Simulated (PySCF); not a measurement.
How long does PBE0 take for C6H9N?

C6H9N (SMILES NC1C=CC2CC12) has 16 atoms, and is taken here as neutral and with spin multiplicity 1. An NMR calculation at the PBE0/pcSseg-1 level (164 basis functions) took 18 s in PySCF, on 1 thread of an Arm Neoverse V2. Every run below took under a minute.

Neighbour distances: C–N 1.45 Å, C–C 1.33 to 1.53 Å, N–H 1.01 Å, C–H 1.07 to 1.10 Å. NMR calculations with field gradients, computed with PySCF 2.14.0 (with in-house routines). Settings: density fitting. Each run used 1 thread of an Arm Neoverse V2.

Method  Basis                     Mean C shielding (ppm)  Mean H shielding (ppm)  HOMO–LUMO gap (eV)  Wall time
HSE06   6-31G-J (120 functions)   121.1                   30.60                   6.26                42 s
PBE0    pcSseg-1 (164 functions)  114.8                   29.36                   7.10                18 s

No ratio is drawn from the two times, since the runs differ in settings.

Each time is the wall time of a single run on a shared host, where other jobs can slow it. The results hold for the settings shown, and need not be converged.
